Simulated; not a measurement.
# What PBE and HSE06 cost for Ca7HF16

The system is a supercell of composition Ca7HF16. A run at the HSE06 level (24 atoms, 1×1×1 shifted k mesh) finished in 27 s, on 8 threads of an Intel Xeon 6975P-C (Granite Rapids), building on an earlier run.

Cell: 24 atoms, edges of 7.795 Å, angles of 60°, 13.95 Å³ per atom. Single points with forces, run with an electronic-structure code. Settings: a 1×1×1 shifted k mesh; spin-polarised; total moment held. Hardware for each run: 8 threads of an Intel Xeon 6975P-C (Granite Rapids).

| Method | Basis | Gap (eV) | Largest force (eV/Å) | Net moment (μB) | Wall time | Notes |
| --- | --- | --- | --- | --- | --- | --- |
| LDA | PAW (an earlier set), 420 eV | 0.13 | 0.501 | 1.00 | 2.9 s |  |
| PBE | PAW (an earlier set), 550 eV | 0.14 | 0.033 | 1.00 | 4.9 s |  |
| r²SCAN | PAW (an earlier set), 500 eV | 0.16 | 0.381 | 1.00 | 6.2 s |  |
| HSE06 | PAW (an earlier set), 420 eV | 0.53 | 0.631 | 1.00 | 27 s | started from an earlier run; also populations, field gradients and analysis of states |

No ratio to PBE is drawn for r²SCAN or HSE06, since the runs differ in settings. From LDA to HSE06 the gap goes from 0.13 to 0.53 eV. At one k point in this cell, the results of HSE06 may be off.

The HSE06 run was launched with `dft run input.yaml --threads 8 --pin off --max-ram 18841MiB --backend cpu --events-out ev --progress --plain --runs-dir out`.

Times are wall-clock times, each measured once on a shared host, where other jobs can slow it. The times of the program are those of a development build of December 2026. With spin, its times can include a search for a lower state. Gaps lie between the cell's highest filled and lowest empty level on the k mesh. The 1×1×1 mesh is coarse, and a denser one would cost more. Results belong to these settings; their convergence is not shown here.
